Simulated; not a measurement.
# The cost of calculations on NiO2

The system is a sheet of composition NiO2. A run at the r²SCAN level (3 atoms, 12×12×1 k mesh) finished in 67 s, on 1 thread of an Arm Neoverse V1. Every run below took under five minutes.

Cell: 3 atoms, edges of 2.821, 2.821 and 27.604 Å, angles of 90°, 90° and 120°. Single points with forces, stress, bands on a path, DOS, Bader charges, populations and fields on a grid, computed with an electronic-structure code. Settings: a 12×12×1 k mesh; no spin polarisation. Each one ran with 1 thread of an Arm Neoverse V1.
- PBE (plane waves to 420 eV with PAW): 41 s; gap 1.30 eV, largest force 0.000 eV/Å
- r²SCAN (plane waves to 500 eV with PAW): 67 s; gap 1.76 eV, largest force 0.419 eV/Å

No ratio is drawn from the two times, since the runs differ in settings.

The r²SCAN run was launched with `dft run input.yaml --threads 1 --pin off --max-ram 2560MiB --backend cpu --events-out ev --progress --plain --runs-dir out`.

Times are wall-clock times, each measured once on a shared host, where other jobs can slow it. The times of the program are those of a development build of December 2026. Gaps are read on the k mesh, which can miss the band edges. Results belong to these settings; their convergence is not shown here.
